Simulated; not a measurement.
# How long does r²SCAN take for PoSe?

The system is a crystal of composition PoSe. A run at the r²SCAN level (4 atoms, 10×10×4 k mesh) took 19 s, on 2 threads of an AMD EPYC 7R43 (Zen 3). Every run below took under a minute.

Cell: 4 atoms, space group P6_3/mmc, edges of 4.109, 4.109 and 7.958 Å, angles of 90°, 90° and 120°, 29.09 Å³ per atom. Single points with forces, stress and populations, run with an electronic-structure code. Settings: plane waves to 600 eV with PAW; a 10×10×4 k mesh; no spin polarisation. Each one ran with 2 threads of an AMD EPYC 7R43 (Zen 3).

| Method | Gap (eV) | Pressure (GPa) | Wall time | Notes |
| --- | --- | --- | --- | --- |
| LDA | none | −4.1 | 8.5 s |  |
| PBEsol | none | −2.9 | 9.3 s |  |
| r²SCAN | none | −0.9 | 19 s | also fields on a grid |

No ratio to LDA is drawn for r²SCAN, since the runs differ in settings.

The r²SCAN run was launched with `dft run input.yaml --threads 2 --pin off --max-ram 3072MiB --backend cpu --events-out ev --progress --plain --runs-dir out`.

Each time is the wall time of a single run on a shared host, where other jobs can slow it. The times of the program are those of a development build of December 2026. Results belong to these settings; their convergence is not shown here.
